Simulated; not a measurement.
# CH3OSi: results and run times by method

CH3OSi has 6 atoms, and is taken here with a charge of +1 and with spin multiplicity 1. A run at the CCSD(T)/def2-TZVPP level (146 basis functions) took 12 s, on 2 threads of an Arm Neoverse V2.

Neighbour distances: Si–C 1.81 Å, C–O 1.34 Å, O–H 0.97 Å, C–H 1.11 to 1.20 Å. Single points, computed with an electronic-structure code. Settings: def2-TZVPP (146 functions). Each one ran with 2 threads of an Arm Neoverse V2.

| Method | Energy (hartree) | Correlation energy (hartree) | HOMO–LUMO gap (eV) | Wall time | Notes |
| --- | --- | --- | --- | --- | --- |
| PBE-D4 | −404.03079 | – | – | 1.2 s |  |
| r²SCAN-D4 | −404.20995 | – | – | 2.3 s |  |
| B3LYP-D4 | −404.33157 | – | – | 1.6 s |  |
| PBE0-D4 | −404.05480 | – | 4.47 | 1.5 s |  |
| ωB97M-V | −404.24809 | – | – | 4.9 s |  |
| CCSD(T) | −403.64011 | −0.52977 | – | 12 s | 7 frozen orbitals |

With matching settings and hardware, r²SCAN-D4 took about 1.9 times as long as PBE-D4, ωB97M-V about 4.1 times and CCSD(T) about 10 times.

The CCSD(T) run was launched with `dft run in.yaml --threads 2 --pin off --events-out ev --progress --plain --max-ram 4352MiB`.

Times are wall-clock times, each measured once on a host shared with other jobs, which makes it rough. The times of the program are those of a development build of December 2026. Unless noted, its times include a search for a lower state from other starts. Results belong to these settings; their convergence is not shown here.
